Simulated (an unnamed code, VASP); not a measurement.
# SrCuP at 2 levels of theory: results, times and hardware

The system is a crystal of composition SrCuP. A run at the PBE0 level (6 atoms, 3×3×2 k mesh) took 28 min in VASP, with 1 MPI rank on an Intel Xeon Platinum 8252C (Skylake/Cascade Lake).

Cell: 6 atoms, space group P6_3/mmc, edges of 4.201, 4.201 and 7.842 Å, angles of 90°, 90° and 120°, 19.98 Å³ per atom. Single point with forces and stress, computed with VASP 6.6.1. Settings: plane waves to 520 eV with PAW (Cu, P, Sr_sv); a 3×3×2 k mesh; no spin polarisation. PBE0 took 28 min with 1 MPI rank on an Intel Xeon Platinum 8252C (Skylake/Cascade Lake). Result: gap 2.03 eV, pressure 2.1 GPa.

The time of PBE0 includes a first step with PBE, which took 37 s.

Starting cell: 6 atoms, space group P6_3/mmc, edges of 4.101, 4.101 and 8.526 Å, angles of 90°, 90° and 120°, 20.69 Å³ per atom. Relaxation of cell and atoms, run with the unnamed code. Settings: plane waves to 420 eV with PAW; a 12×12×6 k mesh; no spin polarisation; PBE. Result: relaxed volume 21.01 Å³/atom, no gap.

Each step of the PBE0 run was launched with `mpirun -np 1 vasp_std > vasp.out`.

Each time is the wall time of a single run on a shared host, where other jobs can slow it. Gaps are read on the k mesh, which can miss the band edges. The results hold for the settings shown, and need not be converged.
